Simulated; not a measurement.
# The cost of calculations on C2H2KN

C2H2KN has 6 atoms, and is taken here as neutral and with spin multiplicity 1. A run at the CCSD(T)/def2-TZVPP level (154 basis functions) took 19 s, on 1 thread of an Intel Xeon 6975P-C (Granite Rapids). Every run below took under a minute.

Neighbour distances include: K–N 2.65 Å, K–C 2.63 to 2.81 Å, C–N 1.29 Å, C–C 1.27 Å. Single points, run with an electronic-structure code. Hardware for each run: 1 thread of an Intel Xeon 6975P-C (Granite Rapids).
- PBE0 (def2-TZVPD, 165 functions; also forces): 3.6 s; energy −731.76629 hartree, HOMO–LUMO gap 3.69 eV, dipole 7.61 D
- CCSD(T) (def2-TZVPP, 154 functions; 8 frozen orbitals): 19 s; energy −731.23483 hartree, correlation energy −0.73791 hartree

No cost ratio is given, since the runs differ in settings.

The CCSD(T)/def2-TZVPP run was launched with `dft run input.yaml --threads 1 --pin off --max-ram 2610MiB --events-out events.jsonl --progress --plain --runs-dir runs`.

Times are wall-clock times, each measured once on a shared host, where other jobs can slow it. The times of the program are those of a development build of December 2026. Unless noted, its times include a search for a lower state from other starts. The results hold for the settings shown, and need not be converged.
